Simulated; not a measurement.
# What PBE and PBE0 cost for C12H12NS2

C12H12NS2 has 27 atoms, and is taken here as neutral and with spin multiplicity 2. A run at the PBE0-D4/def2-TZVP level (549 basis functions) finished in 70 s, on 4 threads of an Intel Xeon at 2.7 GHz. Every run below took under five minutes.

Neighbour distances: C–S 1.74 to 1.75 Å, C–N 1.37 to 1.47 Å, C–C 1.36 to 1.43 Å, C–H 1.10 to 1.11 Å. Single points, run with an electronic-structure code. Settings: def2-TZVP (549 functions); unrestricted; no search from other starts. Hardware for each run: 4 threads of an Intel Xeon at 2.7 GHz.

| Method | Energy (hartree) | Wall time | Notes |
| --- | --- | --- | --- |
| PBE-D4 | −1314.80847 | 20 s | started from an earlier run |
| PBE0-D4 | −1314.90198 | 70 s |  |

No ratio is drawn from the two times, since the runs differ in settings.

The PBE0-D4 run was launched with `dft run in.yaml --threads 4 --pin off --events-out ev --progress --plain --max-ram 9574MiB`.

Times are wall-clock times, each measured once on a shared host, where other jobs can slow it. The program was a development build of December 2026, and later builds may differ in speed. The results hold for the settings shown, and need not be converged.
